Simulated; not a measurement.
# Timings for C2HNaO: PBE, CCSD(T) and more

C2HNaO (SMILES C#C[O][Na]) has 5 atoms, and is taken here as neutral and with spin multiplicity 1. A run at the CCSD(T)/def2-TZVPP level (139 basis functions) took 17 s, on 2 threads of an Arm Neoverse V2.

Neighbour distances: Na–O 1.98 Å, C–O 1.25 Å, C–C 1.21 Å, C–H 1.06 Å. The geometry need not be a minimum. Single points, computed with an electronic-structure code. Settings: def2-TZVPP (139 functions). Hardware for each run: 2 threads of an Arm Neoverse V2.
- PBE-D4: 1.6 s; energy −314.06027 hartree
- r²SCAN-D4: 2.3 s; energy −314.23824 hartree
- B3LYP-D4: 1.6 s; energy −314.37038 hartree
- PBE0-D4: 1.3 s; energy −314.07318 hartree, HOMO–LUMO gap 2.72 eV
- ωB97M-V: 5.5 s; energy −314.28734 hartree
- CCSD(T) (4 frozen orbitals): 17 s; energy −313.79832 hartree, correlation energy −0.74426 hartree

At the same numerical settings on the same kind of machine, r²SCAN-D4 took about 1.4 times as long as PBE-D4, ωB97M-V about 3.4 times and CCSD(T) about 11 times.

The CCSD(T) run was launched with `dft run in.yaml --threads 2 --pin off --events-out ev --progress --plain --max-ram 4352MiB`.

Times are wall-clock times, each measured once on a host shared with other jobs, which makes it rough. The program was a development build of December 2026, and later builds may differ in speed. Unless noted, its times include a search for a lower state from other starts. The results hold for the settings shown, and need not be converged.
